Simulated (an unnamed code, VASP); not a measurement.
# Mg4Te3Se: results and run times by method

The system is a crystal of composition Mg4Te3Se. A relaxation of cell and atoms at the r²SCAN+rVV10 level (8 atoms, 4×4×4 k mesh) finished in 67 min in VASP, with 1 MPI rank on an AMD EPYC (Zen 5).

Starting cell: 8 atoms, space group R3m, edges of 5.813 Å, angles of 90.1°, 24.56 Å³ per atom. Relaxation of cell and atoms, computed with VASP 6.6.1. Settings: plane waves to 660 eV with PAW (Mg, Se, Te); a 4×4×4 k mesh; no spin polarisation. r²SCAN+rVV10 took 67 min with 1 MPI rank on an AMD EPYC (Zen 5). Result: relaxed volume 24.81 Å³/atom, gap 0.93 eV.

The time of r²SCAN+rVV10 includes a first relaxation with PBE, which took 9.0 min.

Starting cell: 8 atoms, space group P1, edges of 5.811, 5.831 and 5.879 Å, angles of 88.9°, 90.1° and 90.2°, 24.89 Å³ per atom. Relaxation of cell and atoms, computed with the unnamed code. Further output: fields on a grid. Settings: plane waves to 420 eV with PAW; a 4×4×4 k mesh; no spin polarisation; PBEsol. Result: relaxed volume 24.54 Å³/atom, gap 0.43 eV.

Each step of the r²SCAN+rVV10 run was launched with `mpirun -np 1 vasp_std > vasp.out`.

Times are wall-clock times, each measured once on a shared host, where other jobs can slow it. Gaps are read on the k mesh, which can miss the band edges. The results hold for the settings shown, and need not be converged.
